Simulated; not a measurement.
# C5H5BO2: results and run times by method

C5H5BO2 (SMILES O=CC1=CB(O)C=C1) has 13 atoms, and is taken here as neutral and with spin multiplicity 1. A run at the CCSD(T)/def2-SVP level (137 basis functions) took 19 s, on 2 threads of an Intel Xeon 6975P-C (Granite Rapids).

Neighbour distances include: C–O 1.21 Å, B–O 1.35 Å, C–C 1.35 to 1.51 Å, B–C 1.58 to 1.60 Å. Single points, run with an electronic-structure code. Each one ran with 2 threads of an Intel Xeon 6975P-C (Granite Rapids).

| Method | Basis | Energy (hartree) | Correlation energy (hartree) | Wall time | Notes |
| --- | --- | --- | --- | --- | --- |
| MP2 | def2-TZVPP (318 functions) | −368.14488 | −1.32703 | 11 s | 8 frozen orbitals |
| CCSD(T) | def2-SVP (137 functions) | −367.56475 | −1.16763 | 19 s | 8 frozen orbitals |

No cost ratio is given, since the runs differ in settings.

Another geometry was used too. Neighbour distances include: C–O 1.21 Å, B–O 1.32 Å, C–C 1.34 to 1.49 Å, B–C 1.59 Å. Single point, computed with an electronic-structure code. Settings: def2-SVP (137 functions); no search from other starts. r²SCAN-D4 took 1.7 s on 2 threads of an Intel Xeon 6975P-C (Granite Rapids). Result: energy −368.36196 hartree, HOMO–LUMO gap 2.38 eV.

The CCSD(T)/def2-SVP run was launched with `dft run input.yaml --threads 2 --pin off --max-ram 5220MiB --events-out events.jsonl --progress --plain --runs-dir runs`.

Times are wall-clock times, each measured once on a host shared with other jobs, which makes it rough. The program was a development build of December 2026, and later builds may differ in speed. Unless noted, its times include a search for a lower state from other starts. Results belong to these settings; their convergence is not shown here.
